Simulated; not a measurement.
# How long does CCSD(T) take for CH8FNSi2?

CH8FNSi2 (SMILES CN([SiH3])[SiH2]F) has 13 atoms, and is taken here as neutral and with spin multiplicity 1. A run at the CCSD(T)/def2-TZVPP level (289 basis functions) took 4.5 min, on 4 threads of an Arm Neoverse V2. Every run below took under five minutes.

Neighbour distances include: Si–F 1.60 Å, Si–N 1.70 to 1.73 Å, C–N 1.46 Å, Si–H 1.48 to 1.49 Å. Single points, run with an electronic-structure code. Each one ran with 4 threads of an Arm Neoverse V2.

| Method | Basis | Energy (hartree) | Correlation energy (hartree) | HOMO–LUMO gap (eV) | Dipole (D) | Wall time | Notes |
| --- | --- | --- | --- | --- | --- | --- | --- |
| BLYP-D4 | def2-TZVPP (289 functions) | −776.65969 | – | 5.65 | – | 2.8 s |  |
| revPBE-D4 | def2-TZVPP (289 functions) | −776.53663 | – | 5.70 | – | 2.6 s |  |
| B97M-V | def2-TZVPP (289 functions) | −776.51017 | – | 6.18 | – | 12 s |  |
| r²SCAN-D4 | def2-TZVPP (289 functions) | −776.55346 | – | 6.28 | 1.67 | 6.5 s | also forces |
| BHLYP-D4 | def2-TZVPP (289 functions) | −776.62890 | – | 9.90 | – | 4.1 s |  |
| HSE06-D4 | def2-TZVPP (289 functions) | −776.22855 | – | 7.02 | – | 4.3 s |  |
| PBE0-D4 | def2-TZVPP (289 functions) | −776.25227 | – | 7.79 | – | 3.9 s |  |
| PBE-QIDH | def2-TZVPP (289 functions) | −776.05681 | – | – | – | 7.5 s | 13 frozen orbitals |
| MP2 | def2-QZVPP (551 functions) | −775.48323 | −0.95641 | – | – | 32 s | 13 frozen orbitals |
| RPA@PBE | def2-TZVPP (289 functions) | −775.92526 | −1.49617 | – | – | 7.0 s | 13 frozen orbitals |
| CCSD(T) | def2-TZVPP (289 functions) | −775.46909 | −0.97087 | – | – | 4.5 min | 13 frozen orbitals |

On like hardware and at like settings, PBE-QIDH/def2-TZVPP took about 2.7 times as long as BLYP-D4/def2-TZVPP, RPA@PBE/def2-TZVPP about 2.5 times and CCSD(T)/def2-TZVPP about 98 times. No ratio to BLYP-D4/def2-TZVPP is drawn for r²SCAN-D4/def2-TZVPP or MP2/def2-QZVPP, since the runs differ in settings.

The CCSD(T)/def2-TZVPP run was launched with `dft run in.yaml --threads 4 --pin off --events-out ev --progress --plain --max-ram 10444MiB`.

Each time is the wall time of a single run on a shared host, where other jobs can slow it. The times of the program are those of a development build of December 2026. Unless noted, its times include a search for a lower state from other starts. Results belong to these settings; their convergence is not shown here.
